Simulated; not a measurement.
How long does PBE0 take for C2H2B?

C2H2B has 5 atoms, and is taken here with a charge of +1 and with spin multiplicity 1. A run at the PBE0/def2-TZVPD level (129 basis functions) finished in 3.6 s, on 1 thread of an Intel Xeon at 2.5 GHz (Skylake/Cascade Lake). Every run below took under ten seconds.

Neighbour distances: C–C 1.34 Å, B–C 1.49 to 1.53 Å, C–H 1.10 Å, B–H 1.20 Å. Single point, computed with an electronic-structure code. Settings: def2-TZVPD (129 functions). PBE0 took 3.6 s on 1 thread of an Intel Xeon at 2.5 GHz (Skylake/Cascade Lake). Result: energy −101.67368 hartree.

Neighbour distances at the start: C–C 1.39 Å, B–C 1.39 to 1.45 Å, C–H 1.08 Å, B–H 1.15 Å. Geometry optimisation, computed with an electronic-structure code. Settings: def2-SVP (52 functions). PBE-D4 took 5.5 s on 2 threads of an Arm Neoverse V2. Result: energy −101.61676 hartree.

The PBE0/def2-TZVPD run was launched with:
    dft run input.yaml --threads 1 --pin off --max-ram 2610MiB --events-out events.jsonl --progress --plain --runs-dir runs

Times are wall-clock times, each measured once on a shared host, where other jobs can slow it. The times of the program are those of a development build of December 2026. Unless noted, its times include a search for a lower state from other starts. Results belong to these settings; their convergence is not shown here.
